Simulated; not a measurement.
# The cost of calculations on CH6AlNOS

CH6AlNOS has 11 atoms, and is taken here as neutral and with spin multiplicity 1. A run at the CCSD(T)/def2-TZVPP level (261 basis functions) took 2.8 min, on 4 threads of an Arm Neoverse V1. Every run below took under five minutes.

Neighbour distances include: C–S 1.83 Å, Al–O 1.79 Å, Al–N 2.05 Å, Al–C 2.41 Å. Single points, run with an electronic-structure code. Each run used 4 threads of an Arm Neoverse V1.

| Method | Basis | Energy (hartree) | Correlation energy (hartree) | HOMO–LUMO gap (eV) | Dipole (D) | Wall time | Notes |
| --- | --- | --- | --- | --- | --- | --- | --- |
| PBE-D4 | def2-TZVPP (261 functions) | −811.95227 | – | 4.88 | 4.62 | 3.5 s | also forces |
| r²SCAN-D4 | def2-TZVPP (261 functions) | −812.31185 | – | 5.53 | 4.75 | 6.0 s | also forces |
| PBE0-D4 | def2-TZVPP (261 functions) | −812.01580 | – | 7.07 | – | 3.6 s |  |
| ωB97M-V | def2-TZVPP (261 functions) | −812.35100 | – | 10.87 | 4.83 | 13 s | also forces |
| ωB97X-V | def2-TZVPP (261 functions) | −812.30236 | – | 11.40 | – | 9.5 s |  |
| B2PLYP | def2-TZVPP (261 functions) | −812.08105 | – | – | – | 6.5 s | 13 frozen orbitals |
| MP2 | def2-QZVPP (491 functions) | −811.23904 | −0.94931 | – | – | 31 s | 13 frozen orbitals |
| CCSD(T) | def2-TZVPP (261 functions) | −811.22667 | −0.96377 | – | – | 2.8 min | 13 frozen orbitals |

On like hardware and at like settings, r²SCAN-D4/def2-TZVPP took about 1.7 times as long as PBE-D4/def2-TZVPP, and ωB97M-V/def2-TZVPP about 3.7 times. No ratio to PBE-D4/def2-TZVPP is drawn for the other higher levels, since the runs differ in settings.

The CCSD(T)/def2-TZVPP run was launched with `dft run in.yaml --threads 4 --pin off --events-out ev --progress --plain --max-ram 10444MiB`.

Each time is the wall time of a single run on a shared host, where other jobs can slow it. The times of the program are those of a development build of December 2026. Unless noted, its times include a search for a lower state from other starts. Results belong to these settings; their convergence is not shown here.
